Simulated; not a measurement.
C2H11NOSi3: results and run times by method

C2H11NOSi3 (SMILES [SiH3]O[SiH]1CC[SiH2]N1) has 18 atoms, and is taken here as neutral and with spin multiplicity 1. A run at the CCSD(T)/def2-SVP level (165 basis functions) needed 48 s, on 4 threads of an Arm Neoverse V1.

Neighbour distances include: Si–O 1.66 to 1.67 Å, Si–N 1.74 to 1.75 Å, Si–C 1.88 to 1.89 Å, C–C 1.55 Å. Single points, run with an electronic-structure code. Each run used 4 threads of an Arm Neoverse V1.

Method   Basis                       Energy (hartree)  Correlation energy (hartree)  Wall time  Notes
MP2      def2-TZVPP (404 functions)  −1079.69862       −1.15370                      17 s       19 frozen orbitals
CCSD(T)  def2-SVP (165 functions)    −1079.00711       −1.03099                      48 s       19 frozen orbitals

No cost ratio is given, since the runs differ in settings.

Another geometry was used too. Neighbour distances include: Si–O 1.62 Å, Si–N 1.73 Å, Si–C 1.89 to 1.90 Å, C–C 1.53 Å. Single point, run with an electronic-structure code. Settings: def2-SVP (165 functions); no search from other starts. r²SCAN-D4 took 3.3 s on 4 threads of an Arm Neoverse V1. Result: energy −1080.79449 hartree.

The CCSD(T)/def2-SVP run was launched with:
    dft run input.yaml --threads 4 --pin off --max-ram 7830MiB --events-out events.jsonl --progress --plain --runs-dir runs

Times are wall-clock times, each measured once on a host shared with other jobs, which makes it rough. The times of the program are those of a development build of December 2026. Unless noted, its times include a search for a lower state from other starts. Results belong to these settings; their convergence is not shown here.
